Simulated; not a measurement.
# What B3LYP and CCSD(T) cost for BaO

BaO has 2 atoms, and is taken here with a charge of −1 and with spin multiplicity 2. A run at the CCSD(T)/def2-SVP level (44 basis functions) needed 3.6 s, on 1 thread of an Arm Neoverse V1. Every run below took under ten seconds.

Neighbour distances: Ba–O 1.93 Å. Single points, computed with an electronic-structure code. Settings: def2-SVP (44 functions); unrestricted; core potential. Hardware for each run: 1 thread of an Arm Neoverse V1.
- B3LYP: 6.9 s; energy −100.65162 hartree
- MP2 (1 frozen orbital): 2.4 s; energy −100.19174 hartree, correlation energy −0.33958 hartree
- CCSD (1 frozen orbital): 3.0 s; energy −100.18919 hartree, correlation energy −0.33703 hartree
- CCSD(T) (1 frozen orbital): 3.6 s; energy −100.20299 hartree, correlation energy −0.35083 hartree

No ratio to B3LYP is drawn for MP2, CCSD or CCSD(T), since the runs differ in settings. MP2 gives 97 % of the correlation energy of CCSD(T).

The CCSD(T) run was launched with `dft run molecule.yaml --threads 1 --pin off --max-ram 3480MiB --events-out events.jsonl --progress --plain --runs-dir runs`.

Each time is the wall time of a single run on a shared host, where other jobs can slow it. The program was a development build of December 2026, and later builds may differ in speed. Unless noted, its times include a search for a lower state from other starts. Results belong to these settings; their convergence is not shown here.
